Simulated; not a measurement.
# What PBE and HSE06 cost for AgO4I

The system is a crystal of composition AgO4I. A run at the HSE06 level (12 atoms, 4×4×4 k mesh) took 89 s, on one NVIDIA H100 GPU and 2 threads of an AMD EPYC 7R13 (Zen 3).

Cell: 12 atoms, space group I4_1/a, edges of 6.964 Å, angles of 135.1°, 135.1° and 65.4°, 13.81 Å³ per atom. Single points with forces, stress and bands on a path, run with an electronic-structure code. Settings: no spin polarisation. Each run used one NVIDIA H100 GPU and 2 threads of an AMD EPYC 7R13 (Zen 3).
- PBE (plane waves to 420 eV with PAW; 8×8×8 mesh): 36 s; gap 0.01 eV, pressure 7.4 GPa, largest force 0.668 eV/Å
- r²SCAN (plane waves to 500 eV with PAW; 8×8×8 mesh): 8.0 s; gap 0.33 eV, pressure 1.3 GPa, largest force 0.068 eV/Å
- HSE06 (plane waves to 420 eV with PAW; 4×4×4 mesh): 89 s; gap 1.50 eV, pressure 0.7 GPa, largest force 0.831 eV/Å

No ratio to PBE is drawn for r²SCAN or HSE06, since the runs differ in settings.

Starting cell: 12 atoms, space group I4_1/a, edges of 7.139 Å, angles of 135.7°, 135.7° and 64.5°, 14.61 Å³ per atom. Relaxation of cell and atoms, run with an electronic-structure code. Settings: plane waves to 500 eV with PAW; a 6×6×6 k mesh; no spin polarisation. r²SCAN+rVV10 took 52 s on one NVIDIA H100 GPU and 2 threads of an AMD EPYC 7R13 (Zen 3). Result: relaxed volume 13.81 Å³/atom, gap 0.30 eV.

Times are wall-clock times, each measured once on a host shared with other jobs, which makes it rough. Other jobs may have used the GPU too. The program was a development build of December 2026, and later builds may differ in speed. Gaps are read on the k mesh, which can miss the band edges. The results hold for the settings shown, and need not be converged.
